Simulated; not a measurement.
# What PBE and PBE0 cost for C15H12

C15H12 (SMILES CC(C)=C=C=C=C=C=C=C=C=C=C(C)C) has 27 atoms, and is taken here as neutral and with spin multiplicity 3, which need not be its ground state. A run at the PBE0-D4/def2-TZVP level (537 basis functions) needed 3.1 min, on 4 threads of an Intel Xeon. Every run below took under five minutes.

Neighbour distances: C–C 1.28 to 1.50 Å, C–H 1.10 Å. Single points, run with an electronic-structure code. Settings: def2-TZVP (537 functions); unrestricted; no search from other starts. Each run used 4 threads of an Intel Xeon.

| Method | Energy (hartree) | Wall time | Notes |
| --- | --- | --- | --- |
| PBE-D4 | −577.98988 | 33 s | started from an earlier run |
| PBE0-D4 | −578.00400 | 3.1 min |  |

No ratio is drawn from the two times, since the runs differ in settings. ⟨S²⟩ of the unrestricted determinant reaches 2.17, against 2.00 for a pure spin state.

The PBE0-D4 run was launched with `dft run in.yaml --threads 4 --pin off --events-out ev --progress --plain --max-ram 9574MiB`.

Each time is the wall time of a single run on a shared host, where other jobs can slow it. The program was a development build of December 2026, and later builds may differ in speed. Results belong to these settings; their convergence is not shown here.
